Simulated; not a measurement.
# The cost of calculations on Zr2N4H12O4

Zr2N4H12O4 has 22 atoms, and is taken here as neutral and with spin multiplicity 1. A run at the CCSD(T)/def2-TZVP level (392 basis functions) finished in 28 s, on one NVIDIA H100 GPU and 4 threads of an AMD EPYC 7R13 (Zen 3).

Neighbour distances include: Zr–Zr 3.32 Å, Zr–O 1.93 to 2.84 Å, Zr–N 2.06 to 2.35 Å, O–H 0.96 to 0.97 Å. Single points, computed with an electronic-structure code. Settings: core potential. Each one ran with one NVIDIA H100 GPU and 4 threads of an AMD EPYC 7R13 (Zen 3).

| Method | Basis | Energy (hartree) | Dipole (D) | Wall time | Notes |
| --- | --- | --- | --- | --- | --- |
| LDA | def2-TZVPP | −617.77617 | 1.54 | 3.1 s | also forces |
| PBE-D4 | def2-TZVPP | −621.42305 | 1.50 | 3.1 s | also forces |
| B97M-V | def2-TZVPP | −621.85646 | 1.51 | 5.6 s | also forces |
| r²SCAN-D4 | def2-TZVPP | −621.75634 | 1.54 | 3.9 s | also forces |
| B3LYP-D4 | def2-TZVPP | −622.03988 | 1.57 | 4.7 s | also forces |
| PBE0-D4 | def2-TZVPP | −621.36973 | 1.57 | 4.7 s | also forces |
| ωB97M-V | def2-TZVPP | −621.62063 | 1.57 | 6.9 s | also forces |
| PBE-QIDH | def2-TZVPP | −621.17973 | – | 4.5 s |  |
| MP2 | def2-TZVPP | −620.59627 | – | 4.7 s |  |
| CCSD(T) | def2-TZVP (392 functions) | −620.57608 | – | 28 s |  |

No ratio to PBE-D4/def2-TZVPP is drawn for the higher levels, because of different settings or a GPU on a shared host.

Times are wall-clock times, each measured once on a host shared with other jobs, which makes it rough. Other jobs may have used the GPU too. The program was a development build of December 2026, and later builds may differ in speed. Unless noted, its times include a search for a lower state from other starts. Results belong to these settings; their convergence is not shown here.
